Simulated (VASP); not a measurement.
Timings for SbPH4O4F6: PBE and r²SCAN

The system is a periodic cell of composition SbPH4O4F6. A run at the r²SCAN level (32 atoms, 5×5×2 k mesh) took 4.4 min in VASP, on one NVIDIA H100 GPU and 4 MPI ranks on an AMD EPYC 7R13 (Zen 3). Every run below took under ten minutes.

Cell: 32 atoms, space group C2/c, edges of 5.171, 5.171 and 14.316 Å, angles of 93.7°, 93.7° and 98.1°, 11.79 Å³ per atom. Single points with forces, stress and field gradients, run with VASP 6.6.1. Settings: a 5×5×2 k mesh; no spin polarisation.

Method  Basis                         Gap (eV)  Pressure (GPa)  Largest force (eV/Å)  Wall time  Hardware
PBE     PAW (F, H, O, P, Sb), 520 eV  4.15      0.4             0.124                 8.8 min    1 × NVIDIA H100 + 1 MPI rank, AMD EPYC 7R13 (Zen 3)
r²SCAN  PAW (F, H, O, P, Sb), 580 eV  4.79      −4.8            0.674                 4.4 min    1 × NVIDIA H100 + 4 MPI ranks, AMD EPYC 7R13 (Zen 3)

No ratio is drawn from the two times, since the runs differ in hardware and settings. The time of r²SCAN includes a first step with PBE, which took 2.2 min. A busy host probably lengthened the runs of PBE and r²SCAN.

Each step of the r²SCAN run was launched with:
    mpirun -np 4 vasp_std > vasp.out

Each time is the wall time of a single run on a host shared with other jobs, which makes it rough. Other jobs may have used the GPU too. Gaps are read on the k mesh, which can miss the band edges. Results belong to these settings; their convergence is not shown here.
